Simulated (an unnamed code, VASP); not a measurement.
# Timings for ZrTiS6: PBEsol and r²SCAN

The system is a crystal of composition ZrTiS6. A relaxation of cell and atoms at the r²SCAN+rVV10 level (8 atoms, 4×4×4 k mesh) finished in 31 s in the unnamed code, on 4 threads of an Arm Neoverse V2.

Starting cell: 8 atoms, space group Fm-3m, edges of 6.780 Å, angles of 60°, 27.54 Å³ per atom. Relaxation of cell and atoms, computed with the unnamed code. Further output: fields on a grid. Settings: plane waves to 500 eV with PAW; a 4×4×4 k mesh; no spin polarisation. r²SCAN+rVV10 took 31 s on 4 threads of an Arm Neoverse V2. Result: relaxed volume 28.10 Å³/atom, no gap.

The cell is the same as at the start above. Single point with forces and stress, computed with VASP 6.6.1. Settings: plane waves to 500 eV with PAW (S, Ti_sv, Zr_sv); a 4×4×4 k mesh; no spin polarisation; PBEsol. Result: no gap, pressure 0.0 GPa.

The r²SCAN+rVV10 run was launched with `dft run input.yaml --threads 4 --pin off --max-ram 4608MiB --backend cpu --events-out ev --progress --plain --runs-dir out`.

Times are wall-clock times, each measured once on a host shared with other jobs, which makes it rough. The times of the unnamed code are those of a development build of December 2026. The results hold for the settings shown, and need not be converged.
